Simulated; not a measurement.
# The cost of calculations on Sr8Zr8O25

The system is a supercell of composition Sr8Zr8O25 with a charge of +1 per cell. A relaxation of the atoms at the HSE06 level (41 atoms, 1×1×1 shifted k mesh) took 66 s, on one NVIDIA GB200 GPU and 8 threads of an Arm Neoverse V2. Every run below took under five minutes.

Starting cell: 41 atoms, edges of 8.260 Å, angles of 90°, 13.75 Å³ per atom. Relaxation of the atoms, run with an electronic-structure code. Further output: populations and analysis of states. Settings: plane waves to 420 eV with PAW; a 1×1×1 shifted k mesh; spin-polarised; symmetry off. HSE06 took 66 s on one NVIDIA GB200 GPU and 8 threads of an Arm Neoverse V2. Result: gap 1.73 eV, net moment 1.00 μB.

At one k point in this cell, the results of HSE06 may be off.

Starting cell: 41 atoms, edges of 8.260 Å, angles of 90°, 13.75 Å³ per atom. Its atoms' positions may differ from those above. Relaxation of the atoms, computed with an electronic-structure code. Further output: populations. Settings: plane waves to 420 eV with PAW; a 1×1×1 shifted k mesh; spin-polarised; symmetry off. PBEsol took 15 s on one NVIDIA GB200 GPU and 8 threads of an Arm Neoverse V2. Result: gap 0.15 eV, net moment 1.00 μB.

The HSE06 run was launched with `dft run in.yaml --threads 8 --pin off --max-ram 118750MiB --runs-dir r --events-out ev --progress --plain --backend cuda --devices 0, --max-vram 170GiB`.

Times are wall-clock times, each measured once on a host shared with other jobs, which makes it rough. Other jobs may have used the GPU too. The program was a development build of December 2026, and later builds may differ in speed. With spin, its times can include a search for a lower state. Gaps lie between the cell's highest filled and lowest empty level on the k mesh. The 1×1×1 mesh is coarse, and a denser one would cost more. Results belong to these settings; their convergence is not shown here.
